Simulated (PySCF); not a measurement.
# What ωB97X and PBE0 cost for C7H5N2

C7H5N2 (SMILES [N-]=C=C1C=C=C(N)C=C1) has 14 atoms, and is taken here with a charge of −1 and with spin multiplicity 1. An NMR calculation at the PBE0/pcSseg-1 level (178 basis functions) needed 28 s in PySCF, on 1 thread of an Intel Xeon at 2.7 GHz. Every run below took under a minute.

Neighbour distances: C–N 1.17 to 1.40 Å, C–C 1.39 to 1.43 Å, N–H 1.01 to 1.02 Å, C–H 1.09 to 1.10 Å. NMR calculation, computed with PySCF 2.14.0 (with in-house routines). Settings: pcSseg-1 (178 functions); density fitting. PBE0 took 28 s on 1 thread of an Intel Xeon at 2.7 GHz. Result: mean C shielding 41.7 ppm, mean H shielding 25.90 ppm, HOMO–LUMO gap 3.92 eV.

The geometry is the same as above. Single point, run with PySCF 2.14.0 (with in-house routines). Settings: ma-def2-TZVP (345 functions); density fitting. ωB97X-D3(BJ) took 50 s on 1 thread of an Intel Xeon at 2.7 GHz. Result: energy −379.52206 hartree, HOMO–LUMO gap 6.73 eV.

Times are wall-clock times, each measured once on a host shared with other jobs, which makes it rough. The results hold for the settings shown, and need not be converged.
